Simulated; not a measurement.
# AlGeH2BrF2: results and run times by method

AlGeH2BrF2 has 7 atoms, and is taken here as neutral and with spin multiplicity 1. A run at the CCSD(T)/def2-SVP level (120 basis functions) took 20 s, on 2 threads of an Intel Xeon Platinum 8259CL (Cascade Lake). Every run below took under a minute.

Neighbour distances include: Al–Br 2.23 Å, Al–Ge 2.78 Å, Ge–F 2.08 Å, Al–F 1.66 to 1.76 Å. Single points, run with an electronic-structure code. Each one ran with 2 threads of an Intel Xeon Platinum 8259CL (Cascade Lake).

| Method | Basis | Energy (hartree) | Correlation energy (hartree) | HOMO–LUMO gap (eV) | Dipole (D) | Wall time | Notes |
| --- | --- | --- | --- | --- | --- | --- | --- |
| PBE0 | def2-TZVPD (252 functions) | −5093.91391 | – | 5.34 | 3.12 | 15 s | also forces |
| MP2 | def2-TZVPP (228 functions) | −5091.14720 | −1.09719 | – | – | 9.0 s | 25 frozen orbitals |
| CCSD(T) | def2-SVP (120 functions) | −5090.04967 | −0.92085 | – | – | 20 s | 25 frozen orbitals |

No ratio to PBE0/def2-TZVPD is drawn for MP2/def2-TZVPP or CCSD(T)/def2-SVP, since the runs differ in settings.

The CCSD(T)/def2-SVP run was launched with `dft run input.yaml --threads 2 --pin off --max-ram 4350MiB --events-out events.jsonl --progress --plain --runs-dir runs`.

Each time is the wall time of a single run on a host shared with other jobs, which makes it rough. The times of the program are those of a development build of December 2026. Unless noted, its times include a search for a lower state from other starts. Results belong to these settings; their convergence is not shown here.
